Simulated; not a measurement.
# The cost of calculations on TeS3

The system is a crystal of composition TeS3. A run at the r²SCAN level (8 atoms, 8×4×8 k mesh) took 77 s, on 1 thread of an Intel Xeon Platinum 8488C (Sapphire Rapids). Every run below took under five minutes.

Starting cell: 8 atoms, space group P2_1/m, edges of 5.302, 8.372 and 5.383 Å, angles of 90°, 116.4° and 90°, 26.75 Å³ per atom. Relaxation of cell and atoms, computed with an electronic-structure code. Settings: plane waves to 420 eV with PAW; an 8×4×8 k mesh; no spin polarisation. PBE took 4.7 min on 1 thread of an Intel Xeon Platinum 8488C (Sapphire Rapids). Result: relaxed volume 26.92 Å³/atom, no gap.

Another cell: 8 atoms, space group Cmcm, edges of 5.250, 8.664 and 5.250 Å, angles of 90°, 115.6° and 90°, 26.92 Å³ per atom. Single point with forces and stress, run with an electronic-structure code. Settings: plane waves to 500 eV with PAW; an 8×4×8 k mesh; no spin polarisation. r²SCAN took 77 s on 1 thread of an Intel Xeon Platinum 8488C (Sapphire Rapids). Result: no gap, pressure −1.2 GPa, largest force 0.186 eV/Å.

The r²SCAN run was launched with `dft run input.yaml --threads 1 --pin off --max-ram 2560MiB --backend cpu --events-out ev --progress --plain --runs-dir out`.

Times are wall-clock times, each measured once on a host shared with other jobs, which makes it rough. The program was a development build of December 2026, and later builds may differ in speed. Results belong to these settings; their convergence is not shown here.
